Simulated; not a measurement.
# C26H16F6: results and run times by method

C26H16F6 (SMILES FC(F)(F)c1ccc(-c2ccc(-c3ccc(-c4ccc(C(F)(F)F)cc4)cc3)cc2)cc1) has 48 atoms, and is taken here as neutral and with spin multiplicity 1. A run at the RPA@PBE/def2-SVP level (528 basis functions) took 10 s, on one NVIDIA H100 GPU and 2 threads of an AMD EPYC 7R13 (Zen 3), building on an earlier run. Every run below took under a minute.

Neighbour distances: C–F 1.34 to 1.35 Å, C–C 1.39 to 1.50 Å, C–H 1.09 Å. Single points, run with an electronic-structure code. Settings: no search from other starts. Each one ran with one NVIDIA H100 GPU and 2 threads of an AMD EPYC 7R13 (Zen 3).

| Method | Basis | Energy (hartree) | Correlation energy (hartree) | HOMO–LUMO gap (eV) | Dipole (D) | Wall time | Notes |
| --- | --- | --- | --- | --- | --- | --- | --- |
| PBE-D4 | def2-TZVP (1088 functions) | −1598.37182 | – | 2.96 | – | 15 s | density fitting; started from an earlier run |
| B97M-V | def2-TZVP (1088 functions) | −1600.00904 | – | 3.23 | – | 12 s | density fitting; started from an earlier run |
| r²SCAN-D4 | def2-TZVP (1088 functions) | −1599.35783 | – | 3.19 | 0.09 | 24 s | density fitting; started from an earlier run; also forces |
| HF | 6-31G (320 functions) | −1590.05410 | – | 9.48 | – | 13 s |  |
| B3LYP-D4 | 6-31G (320 functions) | −1599.23392 | – | 4.34 | – | 4.9 s |  |
| BHLYP-D4 | def2-TZVP (1088 functions) | −1599.37983 | – | 6.05 | – | 8.0 s | density fitting; started from an earlier run |
| PBE0-D4 | def2-TZVP (1088 functions) | −1598.44179 | – | 4.50 | – | 11 s | density fitting; started from an earlier run |
| MP2 | def2-SVP (528 functions) | −1593.82904 | −4.45530 | – | – | 9.5 s | 32 frozen orbitals; started from an earlier run |
| RPA@PBE | def2-SVP (528 functions) | −1595.86595 | −6.73211 | – | – | 10 s | 32 frozen orbitals; started from an earlier run |

No ratio to PBE-D4/def2-TZVP is drawn for the higher levels, because of different settings or a start from an earlier run.

The RPA@PBE/def2-SVP run was launched with `dft run in.yaml --threads 2 --pin off --events-out ev --progress --plain --max-ram 22528MiB --backend cuda --devices 0, --max-vram 18GiB`.

Each time is the wall time of a single run on a shared host, where other jobs can slow it. Other jobs may have used the GPU too. The program was a development build of December 2026, and later builds may differ in speed. Results belong to these settings; their convergence is not shown here.
